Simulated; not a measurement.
# The cost of calculations on CH4AlFSe

CH4AlFSe (SMILES [F][AlH-]1[CH2][SeH+]1) has 8 atoms, and is taken here as neutral and with spin multiplicity 1. A run at the CCSD(T)/def2-SVP level (98 basis functions) finished in 6.6 s, on 2 threads of an Arm Neoverse V2.

Neighbour distances include: Al–Se 2.73 Å, C–Se 2.05 Å, Al–F 1.68 Å, Al–C 1.94 Å. Single points, run with an electronic-structure code. Each run used 2 threads of an Arm Neoverse V2.

| Method | Basis | Energy (hartree) | Correlation energy (hartree) | Wall time | Notes |
| --- | --- | --- | --- | --- | --- |
| MP2 | def2-TZVPP (208 functions) | −2782.32363 | −0.78327 | 4.5 s | 16 frozen orbitals |
| CCSD(T) | def2-SVP (98 functions) | −2781.66014 | −0.67674 | 6.6 s | 16 frozen orbitals |

No cost ratio is given, since the runs differ in settings.

Another geometry was used too. Neighbour distances include: Al–Se 2.60 Å, C–Se 2.03 Å, Al–F 1.65 Å, Al–C 1.99 Å. Single point, computed with an electronic-structure code. Settings: def2-SVP (98 functions); no search from other starts. r²SCAN-D4 took 1.6 s on 2 threads of an Arm Neoverse V2. Result: energy −2783.82967 hartree.

The CCSD(T)/def2-SVP run was launched with `dft run input.yaml --threads 2 --pin off --max-ram 4350MiB --events-out events.jsonl --progress --plain --runs-dir runs`.

Times are wall-clock times, each measured once on a shared host, where other jobs can slow it. The program was a development build of December 2026, and later builds may differ in speed. Unless noted, its times include a search for a lower state from other starts. The results hold for the settings shown, and need not be converged.
